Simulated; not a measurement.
# What PBE and CCSD(T) cost for CH2FSi2

CH2FSi2 (SMILES [C+]#[Si][SiH2]F) has 6 atoms, and is taken here with a charge of +1 and with spin multiplicity 1. A run at the CCSD(T)/def2-TZVPP level (174 basis functions) finished in 2.6 min, on 2 threads of an Arm Neoverse V2.

Neighbour distances: Si–Si 2.45 Å, Si–F 1.57 Å, Si–C 1.84 Å, Si–H 1.48 Å. Single points, computed with an electronic-structure code. Settings: def2-TZVPP (174 functions). Hardware for each run: 2 threads of an Arm Neoverse V2.

| Method | Energy (hartree) | Correlation energy (hartree) | HOMO–LUMO gap (eV) | Wall time | Notes |
| --- | --- | --- | --- | --- | --- |
| PBE-D4 | −717.25751 | – | – | 11 s |  |
| r²SCAN-D4 | −717.56942 | – | – | 19 s |  |
| B3LYP-D4 | −717.74488 | – | – | 11 s |  |
| PBE0-D4 | −717.30214 | – | 1.77 | 9.0 s |  |
| ωB97M-V | −717.61789 | – | – | 30 s |  |
| CCSD(T) | −716.57692 | −0.64310 | – | 2.6 min | 12 frozen orbitals |

On like hardware and at like settings, r²SCAN-D4 took about 1.7 times as long as PBE-D4, ωB97M-V about 2.7 times and CCSD(T) about 14 times.

The CCSD(T) run was launched with `dft run in.yaml --threads 2 --pin off --events-out ev --progress --plain --max-ram 4352MiB`.

Times are wall-clock times, each measured once on a host shared with other jobs, which makes it rough. The times of the program are those of a development build of December 2026. Unless noted, its times include a search for a lower state from other starts. Results belong to these settings; their convergence is not shown here.
